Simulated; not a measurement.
# The cost of calculations on C6H6V

C6H6V has 13 atoms, and is taken here with a charge of +1 and with spin multiplicity 1. A geometry optimisation at the PBE0-D4/def2-TZVP level (267 basis functions) finished in 3.2 min, on 4 threads of an AMD EPYC (Zen 3). Every run below took under five minutes.

Neighbour distances at the start: V–C 2.08 Å, C–C 1.44 Å, C–H 1.10 Å. Geometry optimisations, run with an electronic-structure code. Hardware for each run: 4 threads of an AMD EPYC (Zen 3).
- LDA (def2-SVP, 145 functions): 15 s; energy −1171.38878 hartree
- HF (def2-SVP, 145 functions): 2.0 min; energy −1173.00056 hartree
- PBE0-D4 (def2-TZVP, 267 functions): 3.2 min; energy −1175.52546 hartree

No ratio to LDA/def2-SVP is drawn for PBE0-D4/def2-TZVP, since the runs differ in settings.

The PBE0-D4/def2-TZVP run was launched with `dft run input.yaml --threads 4 --pin off --max-ram 10240MiB --backend cpu --events-out ev --progress --plain --runs-dir out`.

Times are wall-clock times, each measured once on a host shared with other jobs, which makes it rough. The times of the program are those of a development build of December 2026. Unless noted, its times include a search for a lower state from other starts. The results hold for the settings shown, and need not be converged.
